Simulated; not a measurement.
# CPSi at 11 levels of theory: results, times and hardware

CPSi has 3 atoms, and is taken here as neutral and with spin multiplicity 4, which need not be its ground state. A run at the CCSDT(Q)/cc-pVTZ level (98 basis functions) took 48 s, on one NVIDIA H100 GPU and 2 threads of an AMD EPYC 7R13 (Zen 3). Every run below took under five minutes.

Neighbour distances: C–P 1.58 Å, Si–C 1.75 Å. Single points, computed with an electronic-structure code.

| Method | Basis | Energy (hartree) | Correlation energy (hartree) | Dipole (D) | Wall time | Hardware | Notes |
| --- | --- | --- | --- | --- | --- | --- | --- |
| PBE | cc-pVTZ (98 functions) | −668.44956 | – | – | 9.0 s | 1 × NVIDIA H100 + 2 threads, AMD EPYC 7R13 (Zen 3) | unrestricted |
| r²SCAN | cc-pVTZ (98 functions) | −668.72851 | – | 1.55 | 12 s | 1 × NVIDIA H100 + 2 threads, AMD EPYC 7R13 (Zen 3) | unrestricted; also forces |
| HF | cc-pVTZ (98 functions) | −667.43402 | – | – | 7.0 s | 1 thread, AMD EPYC 7R13 (Zen 3) | unrestricted |
| B3LYP | cc-pVTZ (98 functions) | −668.82675 | – | – | 3.8 s | 1 × NVIDIA H100 + 2 threads, AMD EPYC 7R13 (Zen 3) | unrestricted |
| BHLYP | cc-pVTZ (98 functions) | −668.76064 | – | – | 6.0 s | 1 × NVIDIA H100 + 2 threads, AMD EPYC 7R13 (Zen 3) | unrestricted |
| PBE0 | cc-pVTZ (98 functions) | −668.49539 | – | 1.46 | 8.5 s | 1 × NVIDIA H100 + 2 threads, AMD EPYC 7R13 (Zen 3) | unrestricted; also forces |
| B2PLYP | cc-pVTZ (98 functions) | −668.51649 | – | – | 12 s | 1 × NVIDIA H100 + 2 threads, AMD EPYC 7R13 (Zen 3) | 11 frozen orbitals; unrestricted |
| RPA@PBE | cc-pVTZ (98 functions) | −667.98040 | −0.61444 | – | 9.5 s | 1 × NVIDIA H100 + 2 threads, AMD EPYC 7R13 (Zen 3) | 11 frozen orbitals; unrestricted |
| CCSD(T) | cc-pVTZ (98 functions) | −667.80363 | −0.36959 | – | 18 s | 1 × NVIDIA H100 + 2 threads, AMD EPYC 7R13 (Zen 3) | 11 frozen orbitals; unrestricted; also forces |
| CCSD(T) | def2-QZVPP (197 functions) | −667.83697 | −0.39044 | – | 3.4 min | 4 threads, Arm Neoverse V1 | 11 frozen orbitals; unrestricted |
| CCSDT | 6-31G (35 functions) | −667.48942 | −0.20854 | – | 83 s | 1 thread, AMD EPYC | 11 frozen orbitals; restricted open-shell; also forces |
| CCSDT(Q) | cc-pVTZ (98 functions) | −667.81030 | −0.37626 | – | 48 s | 1 × NVIDIA H100 + 2 threads, AMD EPYC 7R13 (Zen 3) | 11 frozen orbitals; unrestricted |

No ratio to PBE/cc-pVTZ is drawn for the higher levels, because of different hardware or settings or searches for a lower state. ⟨S²⟩ of the unrestricted determinant reaches 4.36, against 3.75 for a pure spin state. CCSDT(Q)/cc-pVTZ lies 6.67 millihartree below CCSD(T)/cc-pVTZ. The T1 diagnostic reaches 0.084, so coupled cluster is less dependable here than usual.

The CCSDT(Q)/cc-pVTZ run was launched with `dft run in.yaml --threads 2 --pin off --events-out ev --progress --plain --max-ram 24576MiB --backend cuda --devices 0, --max-vram 18GiB`.

Each time is the wall time of a single run on a shared host, where other jobs can slow it. Other jobs may have used the GPU too. The times of the program are those of a development build of December 2026. Unless noted, its times include a search for a lower state from other starts. The results hold for the settings shown, and need not be converged.
